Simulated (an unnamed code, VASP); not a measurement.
# MgCd2: results and run times by method

The system is a crystal of composition MgCd2. A relaxation of cell and atoms at the r²SCAN+rVV10 level (6 atoms, 6×6×6 k mesh) took 2.6 h in VASP, with 1 MPI rank on an Intel Xeon.

Starting cell: 6 atoms, space group Ibam, edges of 5.691 Å, angles of 127.1°, 89.5° and 113.9°, 21.19 Å³ per atom. Relaxation of cell and atoms, run with VASP 6.6.1. Settings: plane waves to 660 eV with PAW (Cd, Mg); a 6×6×6 k mesh; no spin polarisation. r²SCAN+rVV10 took 2.6 h with 1 MPI rank on an Intel Xeon. Result: relaxed volume 21.37 Å³/atom, no gap.

The time of r²SCAN+rVV10 includes a first relaxation with PBE, which took 28 min.

Starting cell: 6 atoms, space group Ibam, edges of 5.915 Å, angles of 126°, 78.3° and 128°, 21.30 Å³ per atom. Relaxation of cell and atoms, computed with the unnamed code. Settings: plane waves to 420 eV with PAW; a 6×6×6 k mesh; no spin polarisation; PBEsol. Result: relaxed volume 21.19 Å³/atom, no gap.

Each step of the r²SCAN+rVV10 run was launched with `mpirun -np 1 vasp_std > vasp.out`.

Times are wall-clock times, each measured once on a host shared with other jobs, which makes it rough. The unnamed code was a development build of December 2026. Results belong to these settings; their convergence is not shown here.
